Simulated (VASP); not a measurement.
Timings for TiAl3P4: PBE and r²SCAN

The system is a supercell of composition TiAl3P4. A run at the r²SCAN+U level (8 atoms, 1×1×1 k mesh) finished in 63 s in VASP, with 1 MPI rank on an Intel Xeon Platinum 8488C (Sapphire Rapids). Every run below took under five minutes.

Cell: 8 atoms, edges of 5.460 Å, angles of 90°, 20.35 Å³ per atom. Single points with forces, stress and populations, computed with VASP 6.6.1. Settings: a 1×1×1 k mesh; spin-polarised.

Method    Basis                       Gap (eV)  Pressure (GPa)  Largest force (eV/Å)  Net moment (μB)  Wall time  Hardware                                                 Notes
PBE+U     PAW (Al, P, Ti_sv), 400 eV  none      7.2             0.383                 1.00             17 s       1 MPI rank, Intel Xeon Platinum 8559C (Emerald Rapids)   U = 4 eV on Ti
r²SCAN+U  PAW (Al, P, Ti_sv), 440 eV  none      6.1             0.523                 1.00             63 s       1 MPI rank, Intel Xeon Platinum 8488C (Sapphire Rapids)  U = 4 eV on Ti; also fields on a grid

No cost ratio is given, since the runs differ in hardware and settings. The time of r²SCAN+U includes a first step with PBE, which took 17 s.

Each step of the r²SCAN+U run was launched with:
    mpirun -np 1 vasp_gam > vasp.out

Times are wall-clock times, each measured once on a host shared with other jobs, which makes it rough. The 1×1×1 mesh is coarse, and a denser one would cost more. Results belong to these settings; their convergence is not shown here.
